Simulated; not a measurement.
# Timings for C2H4AlN: PBE, CCSD(T) and more

C2H4AlN has 8 atoms, and is taken here as neutral and with spin multiplicity 1. A run at the CCSD(T)/def2-TZVPP level (191 basis functions) needed 32 s, on 2 threads of an Intel Xeon Platinum 8259CL (Cascade Lake).

Neighbour distances include: Al–N 1.80 Å, C–N 1.34 Å, C–C 1.20 Å, Al–H 1.57 to 1.58 Å. Single points, computed with an electronic-structure code. Settings: def2-TZVPP (191 functions). Each one ran with 2 threads of an Intel Xeon Platinum 8259CL (Cascade Lake).
- PBE-D4: 1.9 s; energy −375.49625 hartree
- r²SCAN-D4: 3.8 s; energy −375.69391 hartree
- B3LYP-D4: 2.4 s; energy −375.84081 hartree
- PBE0-D4: 2.6 s; energy −375.52582 hartree, HOMO–LUMO gap 5.24 eV
- ωB97M-V: 7.5 s; energy −375.73047 hartree
- CCSD(T) (8 frozen orbitals): 32 s; energy −375.08464 hartree, correlation energy −0.64126 hartree

At the same numerical settings on the same kind of machine, r²SCAN-D4 took about 2.0 times as long as PBE-D4, ωB97M-V about 3.9 times and CCSD(T) about 16 times.

The CCSD(T) run was launched with `dft run in.yaml --threads 2 --pin off --events-out ev --progress --plain --max-ram 4352MiB`.

Times are wall-clock times, each measured once on a shared host, where other jobs can slow it. The times of the program are those of a development build of December 2026. Unless noted, its times include a search for a lower state from other starts. Results belong to these settings; their convergence is not shown here.
